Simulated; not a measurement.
# C6H7ClO: results and run times by method

C6H7ClO (SMILES C=C(O)C1CC=C1Cl) has 15 atoms, and is taken here as neutral and with spin multiplicity 1. A run at the CCSD(T)/def2-SVP level (151 basis functions) finished in 58 s, on 2 threads of an Intel Xeon at 2.7 GHz. Every run below took under a minute.

Neighbour distances include: C–Cl 1.73 Å, C–O 1.36 Å, C–C 1.34 to 1.57 Å, O–H 0.97 Å. Single points, run with an electronic-structure code. Each run used 2 threads of an Intel Xeon at 2.7 GHz.
- MP2 (def2-TZVPP, 357 functions; 12 frozen orbitals): 25 s; energy −767.08532 hartree, correlation energy −1.39639 hartree
- CCSD(T) (def2-SVP, 151 functions; 12 frozen orbitals): 58 s; energy −766.40821 hartree, correlation energy −1.22513 hartree

No cost ratio is given, since the runs differ in settings.

Another geometry was used too. Neighbour distances include: C–Cl 1.70 Å, C–O 1.37 Å, C–C 1.33 to 1.56 Å, O–H 0.96 Å. Single point, computed with an electronic-structure code. Settings: def2-SVP (151 functions); no search from other starts. r²SCAN-D4 took 3.0 s on 2 threads of an Intel Xeon at 2.7 GHz. Result: energy −767.61779 hartree, HOMO–LUMO gap 4.67 eV.

The CCSD(T)/def2-SVP run was launched with `dft run input.yaml --threads 2 --pin off --max-ram 5220MiB --events-out events.jsonl --progress --plain --runs-dir runs`.

Times are wall-clock times, each measured once on a shared host, where other jobs can slow it. The times of the program are those of a development build of December 2026. Unless noted, its times include a search for a lower state from other starts. Results belong to these settings; their convergence is not shown here.
